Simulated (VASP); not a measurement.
# The cost of calculations on Ti

The system is a crystal of composition Ti. A relaxation of cell and atoms at the r²SCAN level (1 atom, 22×22×22 k mesh) took 7.4 min in VASP, with 1 MPI rank on an Intel Xeon Platinum 8259CL (Cascade Lake).

Starting cell: 1 atom, space group Pm-3m, edges of 2.612 Å, angles of 90°, 17.82 Å³ per atom. Relaxations of cell and atoms, run with VASP 6.6.1. Settings: plane waves to 600 eV with PAW (Ti_sv); a 22×22×22 k mesh; no spin polarisation.
- PBE: 53 s with 1 MPI rank on an Intel Xeon 6975P-C (Granite Rapids); relaxed volume 18.35 Å³/atom, no gap
- PBEsol: 2.0 min with 1 MPI rank on an Intel Xeon Platinum 8259CL (Cascade Lake); relaxed volume 17.43 Å³/atom, no gap
- r²SCAN: 7.4 min with 1 MPI rank on an Intel Xeon Platinum 8259CL (Cascade Lake); relaxed volume 18.23 Å³/atom, no gap

No ratio to PBE is drawn for r²SCAN, since the runs differ in hardware. The cell relaxes to 18.23 Å³ per atom with r²SCAN, against 18.35 with PBE. The time of r²SCAN includes a first step with PBE, which took 32 s. A busy host probably lengthened the run of PBE.

Each step of the r²SCAN run was launched with `mpirun -np 1 vasp_std > vasp.out`.

Times are wall-clock times, each measured once on a host shared with other jobs, which makes it rough. Results belong to these settings; their convergence is not shown here.
